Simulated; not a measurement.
# MoRu2: results and run times by method

The system is a crystal of composition MoRu2. A run at the r²SCAN level (6 atoms, 12×12×8 k mesh) took 59 s, on 1 thread of an Intel Xeon Platinum 8488C (Sapphire Rapids). Every run below took under five minutes.

Cell: 6 atoms, space group Cmcm, edges of 7.269, 7.269 and 4.382 Å, angles of 90°, 90° and 158°, 14.44 Å³ per atom. Single points with forces and stress, run with an electronic-structure code. Settings: a 12×12×8 k mesh; no spin polarisation. Each run used 1 thread of an Intel Xeon Platinum 8488C (Sapphire Rapids).
- PBE (plane waves to 420 eV with PAW; also bands on a path, DOS, Bader charges, populations and fields on a grid): 2.2 min; no gap, pressure 0.0 GPa, largest force 0.001 eV/Å
- r²SCAN (plane waves to 500 eV with PAW): 59 s; no gap, pressure −5.2 GPa, largest force 0.095 eV/Å

No cost ratio is given, since the runs differ in settings.

The r²SCAN run was launched with `dft run input.yaml --threads 1 --pin off --max-ram 2560MiB --backend cpu --events-out ev --progress --plain --runs-dir out`.

Times are wall-clock times, each measured once on a host shared with other jobs, which makes it rough. The program was a development build of December 2026, and later builds may differ in speed. The results hold for the settings shown, and need not be converged.
